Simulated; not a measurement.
# The cost of calculations on C2H5FSeSi

C2H5FSeSi (SMILES FC1([SeH])C[SiH2]1) has 10 atoms, and is taken here as neutral and with spin multiplicity 1. A run at the CCSD(T)/def2-TZVPP level (253 basis functions) needed 4.7 min, on 4 threads of an Arm Neoverse V1. Every run below took under five minutes.

Neighbour distances include: C–Se 1.92 Å, Si–C 1.86 Å, C–F 1.37 Å, C–C 1.53 Å. Single points, run with an electronic-structure code. Each one ran with 4 threads of an Arm Neoverse V1.

| Method | Basis | Energy (hartree) | Correlation energy (hartree) | HOMO–LUMO gap (eV) | Dipole (D) | Wall time | Notes |
| --- | --- | --- | --- | --- | --- | --- | --- |
| PBE-D4 | def2-TZVPP (253 functions) | −2869.43468 | – | 4.29 | 1.70 | 3.2 s | also forces |
| r²SCAN-D4 | def2-TZVPP (253 functions) | −2870.01091 | – | 4.74 | 1.84 | 7.0 s | also forces |
| B3LYP-D4 | def2-TZVPP (253 functions) | −2870.20570 | – | 5.81 | 1.97 | 6.5 s | also forces |
| PBE0-D4 | def2-TZVPP (253 functions) | −2869.54554 | – | 6.24 | – | 4.2 s |  |
| ωB97X-V | def2-TZVPP (253 functions) | −2869.81200 | – | 10.51 | – | 11 s |  |
| B2PLYP | def2-TZVPP (253 functions) | −2869.50493 | – | – | – | 8.0 s | 17 frozen orbitals |
| MP2 | def2-QZVPP (480 functions) | −2868.27531 | −1.33742 | – | – | 31 s | 17 frozen orbitals |
| CCSD(T) | def2-TZVPP (253 functions) | −2867.92780 | −1.05418 | – | – | 4.7 min | 17 frozen orbitals |

At the same numerical settings on the same kind of machine, r²SCAN-D4/def2-TZVPP took about 2.2 times as long as PBE-D4/def2-TZVPP, and B3LYP-D4/def2-TZVPP about 2.1 times. No ratio to PBE-D4/def2-TZVPP is drawn for the other higher levels, since the runs differ in settings.

The CCSD(T)/def2-TZVPP run was launched with `dft run in.yaml --threads 4 --pin off --events-out ev --progress --plain --max-ram 10444MiB`.

Each time is the wall time of a single run on a shared host, where other jobs can slow it. The program was a development build of December 2026, and later builds may differ in speed. Unless noted, its times include a search for a lower state from other starts. The results hold for the settings shown, and need not be converged.
